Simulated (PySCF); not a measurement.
# What KT3 and PBE0 cost for C2H8B2F2Si

C2H8B2F2Si (SMILES CB(C)[SiH2]B(F)F) has 15 atoms, and is taken here as neutral and with spin multiplicity 1. An NMR calculation at the PBE0/pcSseg-1 level (166 basis functions) took 35 s in PySCF, on 1 thread of an Arm Neoverse N1. Every run below took under a minute.

Neighbour distances include: B–Si 2.03 Å, B–F 1.32 Å, B–C 1.56 Å, Si–H 1.50 Å. NMR calculations, run with PySCF 2.14.0 (with in-house routines). Settings: pcSseg-1 (166 functions); density fitting. Each one ran with 1 thread of an Arm Neoverse N1.

| Method | Mean C shielding (ppm) | Mean H shielding (ppm) | HOMO–LUMO gap (eV) | Wall time | Notes |
| --- | --- | --- | --- | --- | --- |
| KT3 | 159.4 | 29.41 | 4.04 | 46 s |  |
| PBE0 | 160.6 | 29.27 | 6.00 | 35 s | continuum solvent, dimethylsulfoxide |

No ratio is drawn from the two times, since the runs differ in settings.

Times are wall-clock times, each measured once on a shared host, where other jobs can slow it. The results hold for the settings shown, and need not be converged.
